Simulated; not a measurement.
How long does CCSD(T) take for Al2BH4OF?

Al2BH4OF (SMILES F[B]([AlH2])[O][AlH2]) has 9 atoms, and is taken here as neutral and with spin multiplicity 1. A run at the CCSD(T)/def2-TZVPP level (233 basis functions) needed 2.6 min, on 2 threads of an Arm Neoverse V2. Every run below took under five minutes.

Neighbour distances include: Al–O 1.70 Å, Al–B 2.15 Å, B–F 1.35 Å, B–O 1.34 Å. Single points, computed with an electronic-structure code. Hardware for each run: 2 threads of an Arm Neoverse V2.

Method     Basis                       Energy (hartree)  Correlation energy (hartree)  HOMO–LUMO gap (eV)  Dipole (D)  Wall time  Notes
LDA        def2-TZVPP (233 functions)  −683.80933        –                             3.63                –           1.9 s
revPBE-D4  def2-TZVPP (233 functions)  −687.23545        –                             3.83                –           3.1 s
B97M-V     def2-TZVPP (233 functions)  −687.24617        –                             4.15                –           14 s
r²SCAN-D4  def2-TZVPP (233 functions)  −687.24815        –                             4.33                1.59        8.0 s      also forces
HSE06-D4   def2-TZVPP (233 functions)  −686.93489        –                             4.98                –           4.8 s
PBE0-D4    def2-TZVPP (233 functions)  −686.95684        –                             5.75                –           4.7 s
ωB97X-V    def2-TZVPP (233 functions)  −687.25574        –                             10.00               –           12 s
PBE-QIDH   def2-TZVPP (233 functions)  −686.75128        –                             –                   –           8.5 s      13 frozen orbitals
MP2        def2-QZVPP (431 functions)  −686.20386        −0.79064                      –                   –           28 s       13 frozen orbitals
RPA@PBE    def2-TZVPP (233 functions)  −686.54131        −1.21866                      –                   –           7.5 s      13 frozen orbitals
CCSD(T)    def2-TZVPP (233 functions)  −686.18021        −0.79092                      –                   –           2.6 min    13 frozen orbitals

On like hardware and at like settings, PBE-QIDH/def2-TZVPP took about 4.6 times as long as LDA/def2-TZVPP, RPA@PBE/def2-TZVPP about 4.1 times and CCSD(T)/def2-TZVPP about 83 times. No ratio to LDA/def2-TZVPP is drawn for r²SCAN-D4/def2-TZVPP or MP2/def2-QZVPP, since the runs differ in settings.

The CCSD(T)/def2-TZVPP run was launched with:
    dft run in.yaml --threads 2 --pin off --events-out ev --progress --plain --max-ram 4352MiB

Times are wall-clock times, each measured once on a shared host, where other jobs can slow it. The times of the program are those of a development build of December 2026. Unless noted, its times include a search for a lower state from other starts. The results hold for the settings shown, and need not be converged.
